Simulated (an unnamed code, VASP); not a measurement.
# NaTlS2 at 2 levels of theory: results, times and hardware

The system is a crystal of composition NaTlS2. A relaxation of cell and atoms at the r²SCAN+rVV10 level (8 atoms, 6×4×4 k mesh) took 4.3 min in the unnamed code, on 4 threads of an Intel Xeon at 2.5 GHz (Skylake/Cascade Lake).

Starting cell: 8 atoms, space group Pmc2_1, edges of 4.106, 7.884 and 6.898 Å, angles of 90°, 27.92 Å³ per atom. Relaxation of cell and atoms, computed with the unnamed code. Settings: plane waves to 500 eV with PAW; a 6×4×4 k mesh; no spin polarisation. r²SCAN+rVV10 took 4.3 min on 4 threads of an Intel Xeon at 2.5 GHz (Skylake/Cascade Lake). Result: relaxed volume 27.72 Å³/atom, gap 1.16 eV.

The cell is the same as at the start above. Single point with forces, stress and fields on a grid, run with VASP 6.6.1. Settings: plane waves to 500 eV with PAW (Na_pv, S, Tl_d); a 6×4×4 k mesh; no spin polarisation; PBEsol with 1 MPI rank on an AMD EPYC (Zen 5). Result: gap 0.84 eV, pressure 0.0 GPa, largest force 0.017 eV/Å.

The r²SCAN+rVV10 run was launched with `dft run input.yaml --threads 4 --pin off --max-ram 4608MiB --backend cpu --events-out ev --progress --plain --runs-dir out`.

Each time is the wall time of a single run on a host shared with other jobs, which makes it rough. The unnamed code was a development build of December 2026, and later builds may differ in speed. Gaps are read on the k mesh, which can miss the band edges. The results hold for the settings shown, and need not be converged.
